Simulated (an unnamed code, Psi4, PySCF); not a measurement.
What RPA@PBE cost for MnO3Cl

MnO3Cl (SMILES [O]=[Mn](=[O])(=[O])[Cl]) has 5 atoms, and is taken here as neutral and with spin multiplicity 1. A run at the RPA@PBE/def2-TZVPP level (199 basis functions) needed 3.7 s in the unnamed code, on 4 threads of an Intel Xeon Platinum 8488C (Sapphire Rapids).

Neighbour distances: Mn–Cl 2.10 Å, Mn–O 1.54 Å. Single points, run with Psi4 1.11. Settings: 6-31G* (94 functions).

Method      Energy (hartree)  Correlation energy (hartree)  HOMO–LUMO gap (eV)  Dipole (D)  Notes
PBE         −1836.15562       –                             2.42                0.07        also forces
r²SCAN      −1836.60470       –                             2.63                0.05        also forces
HF          −1833.22610       –                             10.71               0.66
B3LYP       −1836.72413       –                             3.99                0.03
PBE0        −1836.05772       –                             4.43                0.05        also forces
ωB97M-V     −1836.49106       –                             8.84                0.30
DSD-PBEP86  −1835.53981       –                             –                   –           13 frozen orbitals; density fitting for correlation
MP2         −1834.93038       −1.70428                      –                   –           13 frozen orbitals
MP3         −1834.14277       −0.91667                      –                   –           13 frozen orbitals
CCSD        −1834.55412       −1.32802                      –                   –           13 frozen orbitals
CCSD(T)     −1834.68324       −1.45714                      –                   –           13 frozen orbitals

At the same numerical settings on the same kind of machine, PBE0 took about as long as PBE. No ratio to PBE is drawn for the other higher levels, since the runs differ in hardware or settings. MP2 gives 117 % of the correlation energy of CCSD(T).

Neighbour distances: Mn–Cl 2.10 Å, Mn–O 1.54 Å. Single points, computed with the unnamed code. Hardware for each run: 4 threads of an Intel Xeon Platinum 8488C (Sapphire Rapids).

Method    Basis                       Energy (hartree)  Correlation energy (hartree)  HOMO–LUMO gap (eV)  Wall time  Notes
LDA       def2-TZVPP (199 functions)  −1831.66350       –                             2.39                1.1 s
B97M-V    def2-TZVPP (199 functions)  −1836.53055       –                             2.70                4.4 s
PBE0-D4   def2-TZVPP (199 functions)  −1836.31893       –                             4.47                2.4 s
PBE-QIDH  def2-TZVPP (199 functions)  −1836.17470       –                             –                   8.5 s      13 frozen orbitals
MP2       def2-QZVPP (341 functions)  −1835.83959       −2.30927                      –                   88 s       13 frozen orbitals
RPA@PBE   def2-TZVPP (199 functions)  −1835.97720       −2.60363                      –                   3.7 s      13 frozen orbitals

On like hardware and at like settings, PBE0-D4/def2-TZVPP took about 2.2 times as long as LDA/def2-TZVPP, PBE-QIDH/def2-TZVPP about 7.7 times and RPA@PBE/def2-TZVPP about 3.3 times. No ratio to LDA/def2-TZVPP is drawn for MP2/def2-QZVPP, since the runs differ in settings.

Another geometry was used too. Neighbour distances: Mn–Cl 1.94 Å, Mn–O 1.47 Å. Single points, run with PySCF 2.14.0. Settings: 6-31G* (94 functions).

Method   Energy (hartree)  Correlation energy (hartree)  HOMO–LUMO gap (eV)  Dipole (D)  Notes
PBE      −1836.10869       –                             2.94                0.37
r²SCAN   −1836.56464       –                             3.21                0.38
PBE0     −1836.02799       –                             5.20                0.31
B2PLYP   −1836.17286       –                             –                   –           13 frozen orbitals
CCSD(T)  −1834.63381       −1.41514                      –                   –           13 frozen orbitals

The RPA@PBE/def2-TZVPP run was launched with:
    dft run in.yaml --threads 4 --pin off --events-out ev --progress --plain --max-ram 10444MiB

Each time is the wall time of a single run on a host shared with other jobs, which makes it rough. The times of the unnamed code are those of a development build of December 2026. Unless noted, its times include a search for a lower state from other starts. The results hold for the settings shown, and need not be converged.
